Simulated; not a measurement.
# The cost of calculations on C3H9OY

C3H9OY has 14 atoms, and is taken here with a charge of +1 and with spin multiplicity 2. A run at the CCSD(T)/def2-TZVPP level (306 basis functions) needed 23 s, on one NVIDIA H100 GPU and 2 threads of an AMD EPYC 7R13 (Zen 3). Every run below took under a minute.

Neighbour distances: Y–O 2.00 Å, Y–C 2.36 Å, C–O 1.39 Å, C–H 1.10 Å. Single points, run with an electronic-structure code. Settings: unrestricted; core potential. Each one ran with one NVIDIA H100 GPU and 2 threads of an AMD EPYC 7R13 (Zen 3).

| Method | Basis | Energy (hartree) | Correlation energy (hartree) | Wall time | Notes |
| --- | --- | --- | --- | --- | --- |
| PBE-D4 | def2-TZVPP (306 functions) | −232.87044 | – | 5.5 s |  |
| r²SCAN-D4 | def2-TZVPP (306 functions) | −233.01434 | – | 6.0 s |  |
| B3LYP-D4 | def2-TZVPP (306 functions) | −233.14386 | – | 3.6 s |  |
| PBE0-D4 | def2-TZVPP (306 functions) | −232.86256 | – | 4.1 s |  |
| ωB97M-V | def2-TZVPP (306 functions) | −232.90892 | – | 8.0 s |  |
| B2PLYP | def2-TZVPP (306 functions) | −232.85247 | – | 7.5 s | 4 frozen orbitals |
| MP2 | def2-QZVPP (579 functions) | −232.55052 | −1.09941 | 12 s | 4 frozen orbitals |
| CCSD(T) | def2-TZVPP (306 functions) | −232.53241 | −1.09409 | 23 s | 4 frozen orbitals |

No ratio to PBE-D4/def2-TZVPP is drawn for the higher levels, because of different settings or searches for a lower state. The T1 diagnostic reaches 0.049, so coupled cluster is less dependable here than usual.

The CCSD(T)/def2-TZVPP run was launched with `dft run in.yaml --threads 2 --pin off --events-out ev --progress --plain --max-ram 20480MiB --backend cuda --devices 0, --max-vram 18GiB`.

Times are wall-clock times, each measured once on a shared host, where other jobs can slow it. Other jobs may have used the GPU too. The program was a development build of December 2026, and later builds may differ in speed. Unless noted, its times include a search for a lower state from other starts. The results hold for the settings shown, and need not be converged.
